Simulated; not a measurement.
The cost of calculations on SiN4H6

SiN4H6 (SMILES N[Si]1(N)NN1) has 11 atoms, and is taken here as neutral and with spin multiplicity 3, which need not be its ground state. A run at the PBE0/def2-TZVPD level (245 basis functions) finished in 1.8 min, on 1 thread of an Arm Neoverse V2. Every run below took under five minutes.

Neighbour distances: Si–N 1.71 to 1.73 Å, N–N 1.61 Å, N–H 1.01 to 1.02 Å. Single point, computed with an electronic-structure code. Settings: def2-TZVPD (245 functions); unrestricted. PBE0 took 1.8 min on 1 thread of an Arm Neoverse V2. Result: energy −511.67973 hartree.

Another geometry was used too. Neighbour distances: Si–N 1.72 to 1.73 Å, N–N 1.52 Å, N–H 1.01 Å. Single point, run with an electronic-structure code. Settings: def2-SVP (104 functions); unrestricted; no search from other starts. r²SCAN-D4 took 11 s on 1 thread of an Arm Neoverse V2. Result: energy −511.50692 hartree.

The PBE0/def2-TZVPD run was launched with:
    dft run input.yaml --threads 1 --pin off --max-ram 2610MiB --events-out events.jsonl --progress --plain --runs-dir runs

Times are wall-clock times, each measured once on a shared host, where other jobs can slow it. The times of the program are those of a development build of December 2026. Unless noted, its times include a search for a lower state from other starts. Results belong to these settings; their convergence is not shown here.
